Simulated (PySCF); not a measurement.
CH2ClMgO2 at 2 levels of theory: results, times and hardware

CH2ClMgO2 has 7 atoms, and is taken here with a charge of +1 and with spin multiplicity 1. An NMR calculation at the PBE0/pcSseg-1 level (101 basis functions) finished in 15 s in PySCF, on 1 thread of an Arm Neoverse N1.

Neighbour distances include: Mg–Cl 2.16 Å, Mg–O 1.92 Å, C–O 1.24 to 1.28 Å, O–H 0.98 Å. NMR calculations, run with PySCF 2.14.0 (with in-house routines). Settings: density fitting. Each run used 1 thread of an Arm Neoverse N1.

Method  Basis                     Mean C shielding (ppm)  Mean H shielding (ppm)  HOMO–LUMO gap (eV)  Wall time  Notes
KT3     6-31G* (82 functions)     41.8                    23.98                   4.17                8.6 s      continuum solvent, cyclohexane
PBE0    pcSseg-1 (101 functions)  5.8                     22.90                   5.70                15 s       also field gradients

No cost ratio is given, since the runs differ in settings.

Each time is the wall time of a single run on a host shared with other jobs, which makes it rough. The results hold for the settings shown, and need not be converged.
